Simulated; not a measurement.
# How long does MP2 take for C4H2F?

C4H2F (SMILES [CH+]=C=C=CF) has 7 atoms, and is taken here with a charge of +1 and with spin multiplicity 1. A run at the MP2/def2-TZVPP level (183 basis functions) needed 15 s, on 1 thread of an Intel Xeon at 2.5 GHz (Skylake/Cascade Lake). Every run below took under a minute.

Neighbour distances: C–F 1.29 Å, C–C 1.24 to 1.32 Å, C–H 1.08 to 1.10 Å. Single points, run with an electronic-structure code. Each one ran with 1 thread of an Intel Xeon at 2.5 GHz (Skylake/Cascade Lake).
- PBE0 (def2-TZVPD, 206 functions; also forces): 17 s; energy −252.79646 hartree, HOMO–LUMO gap 3.12 eV
- MP2 (def2-TZVPP, 183 functions; 5 frozen orbitals): 15 s; energy −252.52373 hartree, correlation energy −0.80798 hartree
- CCSD(T) (def2-SVP, 80 functions; 5 frozen orbitals): 16 s; energy −252.12616 hartree, correlation energy −0.71185 hartree

No ratio to PBE0/def2-TZVPD is drawn for MP2/def2-TZVPP or CCSD(T)/def2-SVP, since the runs differ in settings.

Another geometry was used too. Neighbour distances: C–F 1.29 Å, C–C 1.23 to 1.31 Å, C–H 1.06 to 1.11 Å. Single point, computed with an electronic-structure code. Settings: def2-SVP (80 functions); no search from other starts. r²SCAN-D4 took 3.0 s on 1 thread of an Intel Xeon at 2.5 GHz (Skylake/Cascade Lake). Result: energy −252.65133 hartree.

The MP2/def2-TZVPP run was launched with `dft run input.yaml --threads 1 --pin off --max-ram 2610MiB --events-out events.jsonl --progress --plain --runs-dir runs`.

Times are wall-clock times, each measured once on a shared host, where other jobs can slow it. The times of the program are those of a development build of December 2026. Unless noted, its times include a search for a lower state from other starts. The results hold for the settings shown, and need not be converged.
